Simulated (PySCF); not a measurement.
# The cost of calculations on C7H15GeN

C7H15GeN (SMILES CN=[CH][GeH]1[CH2]CCC[CH2]1) has 24 atoms, and is taken here as neutral and with spin multiplicity 1. An NMR calculation at the PBE0/pcSseg-1 level (252 basis functions) finished in 1.8 min in PySCF, on 1 thread of an Arm Neoverse N1. Every run below took under five minutes.

Neighbour distances include: Ge–C 1.96 to 1.98 Å, C–N 1.27 to 1.43 Å, C–C 1.53 Å, Ge–H 1.55 Å. NMR calculations, run with PySCF 2.14.0 (with in-house routines). Settings: pcSseg-1 (252 functions); density fitting. Hardware for each run: 1 thread of an Arm Neoverse N1.
- KT2: 2.2 min; mean C shielding 133.7 ppm, mean H shielding 28.63 ppm, HOMO–LUMO gap 3.79 eV
- PBE0 (continuum solvent, chloroform): 1.8 min; mean C shielding 134.5 ppm, mean H shielding 28.77 ppm, HOMO–LUMO gap 6.07 eV

No cost ratio is given, since the runs differ in settings.

Times are wall-clock times, each measured once on a host shared with other jobs, which makes it rough. Results belong to these settings; their convergence is not shown here.
